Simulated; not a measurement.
# What PBE and CCSD(T) cost for CH3ClGeO

CH3ClGeO has 7 atoms, and is taken here as neutral and with spin multiplicity 1. A run at the CCSD(T)/def2-SVP level (93 basis functions) finished in 9.0 s, on 1 thread of an Arm Neoverse V2.

Neighbour distances: Ge–Cl 2.15 Å, Ge–O 1.63 Å, Ge–C 1.93 Å, C–H 1.10 Å. Single points, computed with an electronic-structure code. Settings: def2-SVP (93 functions). Hardware for each run: 1 thread of an Arm Neoverse V2.

| Method | Energy (hartree) | Correlation energy (hartree) | Wall time | Notes |
| --- | --- | --- | --- | --- |
| BLYP | −2651.88734 | – | 1.8 s |  |
| PBE | −2651.23636 | – | 1.8 s |  |
| r²SCAN | −2651.77446 | – | 4.5 s |  |
| HF | −2648.85252 | – | 1.0 s |  |
| B3LYP | −2651.92373 | – | 2.5 s |  |
| PBE0-D4 | −2651.32974 | – | 2.8 s |  |
| ωB97M-V | −2651.68337 | – | 12 s |  |
| B2PLYP | −2651.23594 | – | 4.2 s | 16 frozen orbitals |
| MP2 | −2649.54954 | −0.69703 | 1.4 s | 16 frozen orbitals |
| RPA@PBE | −2649.85601 | −1.05891 | 5.4 s | 16 frozen orbitals |
| CCSD(T) | −2649.58785 | −0.73534 | 9.0 s | 16 frozen orbitals |

At the same numerical settings on the same kind of machine, ωB97M-V took about 7.0 times as long as PBE, B2PLYP about 2.4 times and MP2 about 0.79 times. A ratio under one can come from fewer iterations or a quieter host. No ratio to PBE is drawn for RPA@PBE or CCSD(T), since the runs differ in settings. MP2 gives 95 % of the correlation energy of CCSD(T).

The CCSD(T) run was launched with `dft run in.yaml --threads 1 --pin off --max-ram 3480MiB --events-out events.jsonl --progress --plain --runs-dir runs`.

Each time is the wall time of a single run on a shared host, where other jobs can slow it. The times of the program are those of a development build of December 2026. Unless noted, its times include a search for a lower state from other starts. The results hold for the settings shown, and need not be converged.
